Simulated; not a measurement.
# What PBE and HSE06 cost for Si24HO47

The system is a supercell of composition Si24HO47 with a charge of +1 per cell. A run at the HSE06 level (72 atoms, 1×1×1 k mesh) took 22 s, on one NVIDIA H100 GPU and 4 threads of an AMD EPYC 7R13 (Zen 3). Every run below took under a minute.

Cell: 72 atoms, edges of 9.902, 9.902 and 10.886 Å, angles of 90°, 90° and 120°, 12.84 Å³ per atom. Single points with forces, populations and analysis of states, computed with an electronic-structure code. Settings: no spin polarisation.

| Method | Basis | k mesh | Gap (eV) | Largest force (eV/Å) | Wall time | Hardware | Notes |
| --- | --- | --- | --- | --- | --- | --- | --- |
| PBE | PAW, 420 eV | 1×1×1 shifted | 4.48 | 0.142 | 8.3 s | 1 × NVIDIA H100 + 4 threads, AMD EPYC 7R13 (Zen 3) | symmetry off |
| PBEsol | PAW, 420 eV | 1×1×1 | 4.46 | 0.043 | 5.4 s | 1 × NVIDIA H100 + 4 threads, AMD EPYC 7R13 (Zen 3) |  |
| r²SCAN | PAW, 500 eV | 1×1×1 shifted | 5.14 | 0.223 | 5.3 s | 1 × NVIDIA GB300 + 8 threads, Arm Neoverse V2 | symmetry off |
| HSE06 | PAW, 420 eV | 1×1×1 | 6.31 | 0.325 | 22 s | 1 × NVIDIA H100 + 4 threads, AMD EPYC 7R13 (Zen 3) |  |

No ratio to PBE is drawn for r²SCAN or HSE06, since the runs differ in hardware or settings. The gap is 1.85 eV wider with HSE06 than with PBEsol.

The HSE06 run was launched with `dft run in.yaml --threads 4 --pin off --max-ram 61750MiB --runs-dir r --events-out ev --progress --plain --backend cuda --devices 0, --max-vram 37GiB`.

Each time is the wall time of a single run on a host shared with other jobs, which makes it rough. Other jobs may have used the GPU too. The times of the program are those of a development build of December 2026. Gaps lie between the cell's highest filled and lowest empty level on the k mesh. The 1×1×1 mesh is coarse, and a denser one would cost more. Results belong to these settings; their convergence is not shown here.
